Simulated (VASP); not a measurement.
# What PBE and r²SCAN cost for TmI2

The system is a crystal of composition TmI2. A run at the r²SCAN level (3 atoms, 4×4×2 k mesh) took 25 min in VASP, with 1 MPI rank on an Intel Xeon Platinum 8488C (Sapphire Rapids).

Cell: 3 atoms, space group P-3m1, edges of 4.090, 4.090 and 7.609 Å, angles of 90°, 90° and 120°, 36.75 Å³ per atom. Single points with forces, stress and populations, computed with VASP 6.6.1. Settings: spin-polarised.

| Method | Basis | k mesh | Gap (eV) | Pressure (GPa) | Largest force (eV/Å) | Net moment (μB) | Wall time | Hardware | Notes |
| --- | --- | --- | --- | --- | --- | --- | --- | --- | --- |
| PBE | PAW (I, Tm), 520 eV | 8×8×4 | none | 3.7 | 0.317 | 1.00 | 19 min | 1 MPI rank, Intel Xeon Platinum 8488C (Sapphire Rapids) |  |
| PBEsol | PAW (I, Tm), 600 eV | 8×8×4 | none | 2.0 | 0.083 | 1.03 | 15 min | 1 MPI rank, AMD EPYC 7R13 (Zen 3) | also fields on a grid |
| r²SCAN | PAW (I, Tm), 800 eV | 4×4×2 | none | 3.0 | 0.264 | 1.29 | 25 min | 1 MPI rank, Intel Xeon Platinum 8488C (Sapphire Rapids) |  |

No ratio to PBE is drawn for r²SCAN, since the runs differ in settings. The time of r²SCAN includes a first step with PBE, which took 16 min.

Each step of the r²SCAN run was launched with `mpirun -np 1 vasp_std > vasp.out`.

Times are wall-clock times, each measured once on a host shared with other jobs, which makes it rough. Some runs may not have reached the lowest state. Results belong to these settings; their convergence is not shown here.
